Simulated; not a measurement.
# NaNbSe2 at 4 levels of theory: results, times and hardware

The system is a crystal of composition NaNbSe2. A run at the HSE06 level (8 atoms, 6×6×2 k mesh) finished in 2.7 min, on 4 threads of an Arm Neoverse V2.

Cell: 8 atoms, space group P6_3/mmc, edges of 3.566, 3.566 and 14.840 Å, angles of 90°, 90° and 120°, 20.43 Å³ per atom. Single points with forces, stress and bands on a path, run with an electronic-structure code. Settings: no spin polarisation. Each run used 4 threads of an Arm Neoverse V2.
- PBE (plane waves to 420 eV with PAW; 12×12×2 mesh): 8.4 s; gap 0.53 eV, pressure 1.0 GPa, largest force 0.011 eV/Å
- r²SCAN (plane waves to 500 eV with PAW; 12×12×2 mesh): 11 s; gap 0.70 eV, pressure 0.0 GPa, largest force 0.000 eV/Å
- HSE06 (plane waves to 420 eV with PAW; 6×6×2 mesh): 2.7 min; gap 0.98 eV, pressure −1.6 GPa, largest force 0.257 eV/Å
- PBE0 (plane waves to 420 eV with PAW; 6×6×2 mesh; also fields on a grid): 2.7 min; gap 1.62 eV, pressure −1.7 GPa, largest force 0.240 eV/Å

No ratio to PBE is drawn for r²SCAN, HSE06 or PBE0, since the runs differ in settings.

Starting cell: 8 atoms, space group P6_3/mmc, edges of 3.573, 3.573 and 15.017 Å, angles of 90°, 90° and 120°, 20.75 Å³ per atom. Relaxation of cell and atoms, run with an electronic-structure code. Settings: plane waves to 500 eV with PAW; a 12×12×2 k mesh; no spin polarisation. r²SCAN took 42 s on 4 threads of an Arm Neoverse V2. Result: relaxed volume 20.43 Å³/atom, gap 0.70 eV.

The HSE06 run was launched with `dft run input.yaml --threads 4 --pin off --max-ram 5529MiB --backend cpu --events-out ev --progress --plain --runs-dir out`.

Each time is the wall time of a single run on a host shared with other jobs, which makes it rough. The times of the program are those of a development build of December 2026. Gaps are read on the k mesh, which can miss the band edges. The results hold for the settings shown, and need not be converged.
